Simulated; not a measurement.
# Timings for Si8CO15: PBE, HSE06 and more

The system is a supercell of composition Si8CO15 with a charge of −1 per cell. A run at the HSE06 level (24 atoms, 1×1×1 shifted k mesh) finished in 28 s, on 8 threads of an Arm Neoverse V2, building on an earlier run. Every run below took under a minute.

Cell: 24 atoms, edges of 8.726, 8.726 and 7.186 Å, angles of 65.7°, 65.7° and 48.6°, 15.27 Å³ per atom. Single points with forces, computed with an electronic-structure code. Settings: a 1×1×1 shifted k mesh; spin-polarised; total moment held. Hardware for each run: 8 threads of an Arm Neoverse V2.

| Method | Basis | Gap (eV) | Largest force (eV/Å) | Net moment (μB) | Wall time | Notes |
| --- | --- | --- | --- | --- | --- | --- |
| PBE | PAW (an earlier set), 550 eV | 0.89 | 0.028 | 1.00 | 4.9 s |  |
| r²SCAN | PAW (an earlier set), 500 eV | 1.52 | 0.360 | 1.00 | 7.0 s |  |
| HSE06 | PAW (an earlier set), 420 eV | 2.42 | 0.445 | 1.00 | 28 s | started from an earlier run; also populations, field gradients and analysis of states |

No ratio to PBE is drawn for r²SCAN or HSE06, since the runs differ in settings.

The HSE06 run was launched with `dft run input.yaml --threads 8 --pin off --max-ram 19783MiB --backend cpu --events-out ev --progress --plain --runs-dir out`.

Each time is the wall time of a single run on a shared host, where other jobs can slow it. The program was a development build of December 2026, and later builds may differ in speed. With spin, its times can include a search for a lower state. Gaps lie between the cell's highest filled and lowest empty level on the k mesh. The 1×1×1 mesh is coarse, and a denser one would cost more. Results belong to these settings; their convergence is not shown here.
